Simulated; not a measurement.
# How long does HSE06 take for LiIn15O24?

The system is a supercell of composition LiIn15O24 with a charge of −1 per cell. A run at the HSE06 level (40 atoms, 1×1×1 shifted k mesh) needed 2.4 min, on 8 threads of an Intel Xeon 6975P-C (Granite Rapids), building on an earlier run. Every run below took under five minutes.

Cell: 40 atoms, edges of 8.910 Å, angles of 109.5°, 13.61 Å³ per atom. Single points with forces, computed with an electronic-structure code. Settings: a 1×1×1 shifted k mesh; spin-polarised; total moment held. Hardware for each run: 8 threads of an Intel Xeon 6975P-C (Granite Rapids).

| Method | Basis | Gap (eV) | Largest force (eV/Å) | Net moment (μB) | Wall time | Notes |
| --- | --- | --- | --- | --- | --- | --- |
| PBE | PAW (an earlier set), 550 eV | 0.03 | 0.060 | 1.00 | 10 s |  |
| r²SCAN | PAW (an earlier set), 500 eV | 0.07 | 0.243 | 1.00 | 9.3 s |  |
| HSE06 | PAW (an earlier set), 420 eV | 0.46 | 0.636 | 1.00 | 2.4 min | started from an earlier run; also populations, field gradients and analysis of states |

No ratio to PBE is drawn for r²SCAN or HSE06, since the runs differ in settings. At one k point in this cell, the results of HSE06 may be off.

The HSE06 run was launched with `dft run input.yaml --threads 8 --pin off --max-ram 18841MiB --backend cpu --events-out ev --progress --plain --runs-dir out`.

Each time is the wall time of a single run on a shared host, where other jobs can slow it. The program was a development build of December 2026, and later builds may differ in speed. With spin, its times can include a search for a lower state. Gaps lie between the cell's highest filled and lowest empty level on the k mesh. The 1×1×1 mesh is coarse, and a denser one would cost more. The results hold for the settings shown, and need not be converged.
